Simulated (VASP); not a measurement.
What PBE and r²SCAN cost for Mg2Ti2O3

The system is a crystal of composition Mg2Ti2O3. A run at the r²SCAN level (7 atoms, 8×8×8 k mesh) finished in 11 min in VASP, with 1 MPI rank on an AMD EPYC (Zen 5).

Cell: 7 atoms, space group P4/mmm, edges of 4.256, 4.256 and 4.273 Å, angles of 90°, 11.06 Å³ per atom. Single points with forces and stress, run with VASP 6.6.1. Settings: an 8×8×8 k mesh; no spin polarisation. Hardware for each run: 1 MPI rank on an AMD EPYC (Zen 5).

Method  Basis                       Gap (eV)  Pressure (GPa)  Wall time
PBE     PAW (Mg, O, Ti_sv), 600 eV  none      −0.3            3.1 min
r²SCAN  PAW (Mg, O, Ti_sv), 660 eV  none      −3.8            11 min

No cost ratio is given, since the runs differ in settings. The time of r²SCAN includes a first step with PBE, which took 2.6 min.

Each step of the r²SCAN run was launched with:
    mpirun -np 1 vasp_std > vasp.out

Times are wall-clock times, each measured once on a shared host, where other jobs can slow it. Results belong to these settings; their convergence is not shown here.
